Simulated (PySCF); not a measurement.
# Timings for C10H10OS: KT2 and PBE0

C10H10OS (SMILES O=S1CCC=C1c1ccccc1) has 22 atoms, and is taken here as neutral and with spin multiplicity 1. An NMR calculation at the PBE0/pcSseg-1 level (261 basis functions) finished in 44 s in PySCF, on 2 threads of an AMD EPYC 7R43 (Zen 3).

Neighbour distances: S–O 1.51 Å, C–S 1.82 to 1.84 Å, C–C 1.34 to 1.52 Å, C–H 1.09 to 1.10 Å. NMR calculations, run with PySCF 2.14.0 (with in-house routines). Settings: pcSseg-1 (261 functions); density fitting. Each run used 2 threads of an AMD EPYC 7R43 (Zen 3).

| Method | Mean C shielding (ppm) | Mean H shielding (ppm) | HOMO–LUMO gap (eV) | Wall time | Notes |
| --- | --- | --- | --- | --- | --- |
| KT2 | 71.3 | 25.68 | 3.17 | 54 s |  |
| PBE0 | 64.4 | 25.60 | 5.29 | 44 s | also field gradients and fields on a grid |

No ratio is drawn from the two times, since the runs differ in settings.

Times are wall-clock times, each measured once on a host shared with other jobs, which makes it rough. The results hold for the settings shown, and need not be converged.
